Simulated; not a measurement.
What PBEsol and r²SCAN cost for ZrSn

The system is a crystal of composition ZrSn. A relaxation of cell and atoms at the r²SCAN level (4 atoms, 12×12×10 k mesh) needed 9.1 min, on 1 thread of an Intel Xeon at 2.7 GHz. Every run below took under ten minutes.

Starting cell: 4 atoms, space group Cmcm, edges of 5.744, 5.744 and 4.251 Å, angles of 90°, 90° and 138.7°, 23.13 Å³ per atom. Relaxation of cell and atoms, computed with an electronic-structure code. Settings: plane waves to 500 eV with PAW; a 12×12×10 k mesh; no spin polarisation. r²SCAN took 9.1 min on 1 thread of an Intel Xeon at 2.7 GHz. Result: relaxed volume 23.14 Å³/atom, no gap.

Starting cell: 4 atoms, space group Cmcm, edges of 5.697, 5.697 and 4.235 Å, angles of 90°, 90° and 139.4°, 22.38 Å³ per atom. Relaxation of cell and atoms, run with an electronic-structure code. Settings: plane waves to 420 eV with PAW; a 12×12×10 k mesh; no spin polarisation. PBEsol took 3.7 min on 1 thread of an Arm Neoverse V1. Result: relaxed volume 22.37 Å³/atom, no gap.

The r²SCAN run was launched with:
    dft run input.yaml --threads 1 --pin off --max-ram 2560MiB --backend cpu --events-out ev --progress --plain --runs-dir out

Each time is the wall time of a single run on a shared host, where other jobs can slow it. The program was a development build of December 2026, and later builds may differ in speed. The results hold for the settings shown, and need not be converged.
